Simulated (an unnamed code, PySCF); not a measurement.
# Timings for C5H5ClO: r²SCAN and more

C5H5ClO (SMILES O=C1CC=C1CCl) has 12 atoms, and is taken here as neutral and with spin multiplicity 1.

Neighbour distances: C–Cl 1.79 Å, C–O 1.19 Å, C–C 1.34 to 1.54 Å, C–H 1.07 to 1.09 Å. Single points, computed with the unnamed code. Each one ran with 2 threads of an Intel Xeon at 2.7 GHz.

| Method | Basis | Energy (hartree) | Wall time | Notes |
| --- | --- | --- | --- | --- |
| r²SCAN-D4 | def2-SVP (127 functions) | −728.38335 | 3.0 s | no search from other starts |
| HF | STO-3G (44 functions) | −718.27904 | 0.53 s |  |

No ratio is drawn from the two times, since the runs differ in settings.

Another geometry was used too. Neighbour distances: C–Cl 1.80 Å, C–O 1.19 Å, C–C 1.35 to 1.55 Å, C–H 1.07 to 1.09 Å. NMR calculation, run with PySCF 2.14.0 (with in-house routines). Settings: pcSseg-1 (151 functions); density fitting; PBE0. Result: mean C shielding 65.0 ppm, mean H shielding 27.07 ppm, HOMO–LUMO gap 5.67 eV.

The r²SCAN-D4/def2-SVP run was launched with `dft run input.yaml --threads 2 --pin off --max-ram 4350MiB --events-out events.jsonl --progress --plain --runs-dir runs`.

Times are wall-clock times, each measured once on a shared host, where other jobs can slow it. The unnamed code was a development build of December 2026, and later builds may differ in speed. Unless noted, its times include a search for a lower state from other starts. Results belong to these settings; their convergence is not shown here.
